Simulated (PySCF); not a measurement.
The cost of calculations on C6H11PSe

C6H11PSe (SMILES C#CC[PH](=[Se])CCC) has 19 atoms, and is taken here as neutral and with spin multiplicity 1. An NMR calculation at the B3LYP/pcSseg-1 level (222 basis functions) needed 34 s in PySCF, on 1 thread of an Arm Neoverse V2. Every run below took under a minute.

Neighbour distances include: P–Se 2.09 Å, C–P 1.83 to 1.85 Å, C–C 1.21 to 1.52 Å, P–H 1.42 Å. NMR calculations, computed with PySCF 2.14.0 (with in-house routines). Settings: pcSseg-1 (222 functions); density fitting. Each one ran with 1 thread of an Arm Neoverse V2.

Method  Mean C shielding (ppm)  Mean H shielding (ppm)  HOMO–LUMO gap (eV)  Wall time  Notes
B3LYP   137.4                   29.17                   5.61                34 s
PBE0    143.1                   28.96                   6.37                34 s       continuum solvent, chloroform

No cost ratio is given, since the runs differ in settings.

Each time is the wall time of a single run on a host shared with other jobs, which makes it rough. The results hold for the settings shown, and need not be converged.
